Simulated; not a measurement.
# The cost of calculations on C2H7Ge

C2H7Ge (SMILES C[CH2][GeH2+]) has 10 atoms, and is taken here with a charge of +1 and with spin multiplicity 1. A run at the CCSD(T)/def2-TZVP level (152 basis functions) took 29 s, on 2 threads of an Arm Neoverse V1.

Neighbour distances: Ge–C 1.91 Å, C–C 1.52 Å, Ge–H 1.53 Å, C–H 1.10 to 1.11 Å. Single points, computed with an electronic-structure code. Hardware for each run: 2 threads of an Arm Neoverse V1.

| Method | Basis | Energy (hartree) | Correlation energy (hartree) | HOMO–LUMO gap (eV) | Wall time | Notes |
| --- | --- | --- | --- | --- | --- | --- |
| PBE0 | def2-TZVPD (191 functions) | −2156.77950 | – | 5.46 | 5.1 s | also forces |
| CCSD(T) | def2-TZVP (152 functions) | −2155.54661 | −0.62478 | – | 29 s | 11 frozen orbitals |

No cost ratio is given, since the runs differ in settings.

Another geometry was used too. Neighbour distances: Ge–C 2.00 Å, C–C 1.53 Å, Ge–H 1.54 Å, C–H 1.09 to 1.10 Å. Single point, run with an electronic-structure code. Settings: def2-SVP (95 functions); no search from other starts. r²SCAN-D4 took 1.8 s on 2 threads of an Arm Neoverse V1. Result: energy −2156.72797 hartree.

The CCSD(T)/def2-TZVP run was launched with `dft run input.yaml --threads 2 --pin off --max-ram 4350MiB --events-out events.jsonl --progress --plain --runs-dir runs`.

Times are wall-clock times, each measured once on a host shared with other jobs, which makes it rough. The times of the program are those of a development build of December 2026. Unless noted, its times include a search for a lower state from other starts. Results belong to these settings; their convergence is not shown here.
